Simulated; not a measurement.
# What HF and r²SCAN cost for GaSi2H2ClF2

GaSi2H2ClF2 (SMILES [F][Ga+][Si-](F)[SiH2]Cl) has 8 atoms, and is taken here as neutral and with spin multiplicity 1. A run at the r²SCAN-D4/def2-SVP level (124 basis functions) needed 1.4 s, on 2 threads of an Intel Xeon 6975P-C (Granite Rapids). Every run below took under ten seconds.

Neighbour distances include: Ga–Si 2.81 Å, Ga–F 1.89 Å, Si–Cl 2.06 Å, Si–Si 2.34 Å. Single points, run with an electronic-structure code. Each run used 2 threads of an Intel Xeon 6975P-C (Granite Rapids).
- r²SCAN-D4 (def2-SVP, 124 functions; no search from other starts): 1.4 s; energy −3164.12618 hartree, HOMO–LUMO gap 2.39 eV
- HF (STO-3G, 57 functions): 1.4 s; energy −3123.88353 hartree

No cost ratio is given, since the runs differ in settings.

The r²SCAN-D4/def2-SVP run was launched with `dft run input.yaml --threads 2 --pin off --max-ram 4350MiB --events-out events.jsonl --progress --plain --runs-dir runs`.

Times are wall-clock times, each measured once on a host shared with other jobs, which makes it rough. The times of the program are those of a development build of December 2026. Unless noted, its times include a search for a lower state from other starts. The results hold for the settings shown, and need not be converged.
